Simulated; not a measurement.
What PBE and CCSD(T) cost for Li2F

Li2F has 3 atoms, and is taken here with a charge of +1 and with spin multiplicity 3, which need not be its ground state. A run at the CCSD(T)/def2-TZVPP level (69 basis functions) finished in 1.1 s, on 2 threads of an Arm Neoverse V2, building on an earlier run.

No bond of normal length joins Li, Li and F, which come within 3.42 Å. Single points, computed with an electronic-structure code. Settings: unrestricted; no search from other starts. Each run used 2 threads of an Arm Neoverse V2.

Method        Basis                      Energy (hartree)  Correlation energy (hartree)  Wall time  Notes
LDA           def2-TZVP (59 functions)   −113.63530        –                             0.40 s     started from an earlier run
PBE-D4        def2-TZVP (59 functions)   −114.43738        –                             0.85 s     started from an earlier run
r²SCAN-D4     def2-TZVP (59 functions)   −114.53298        –                             2.1 s      started from an earlier run
HF            STO-3G (15 functions)      −112.49408        –                             0.05 s
CAM-B3LYP-D4  def2-TZVP (59 functions)   −114.53278        –                             1.1 s      started from an earlier run
LC-ωPBE       def2-TZVP (59 functions)   −114.49739        –                             1.1 s      started from an earlier run
ωB97X-V       def2-TZVP (59 functions)   −114.53475        –                             4.0 s      started from an earlier run
B2PLYP        def2-TZVP (59 functions)   −114.51766        –                             0.90 s     1 frozen orbital; started from an earlier run
MP2           def2-TZVP (59 functions)   −114.38149        −0.25905                      0.15 s     1 frozen orbital; started from an earlier run
RPA@PBE       def2-TZVP (59 functions)   −114.58554        −0.47517                      0.90 s     1 frozen orbital; started from an earlier run
CCSD(T)       def2-TZVPP (69 functions)  −114.40823        −0.28360                      1.1 s      1 frozen orbital; started from an earlier run

No ratio to PBE-D4/def2-TZVP is drawn for the higher levels, because of different settings or a start from an earlier run.

The CCSD(T)/def2-TZVPP run was launched with:
    dft run in.yaml --threads 2 --pin off --events-out ev --progress --plain --max-ram 4352MiB

Each time is the wall time of a single run on a shared host, where other jobs can slow it. The times of the program are those of a development build of December 2026. Results belong to these settings; their convergence is not shown here.
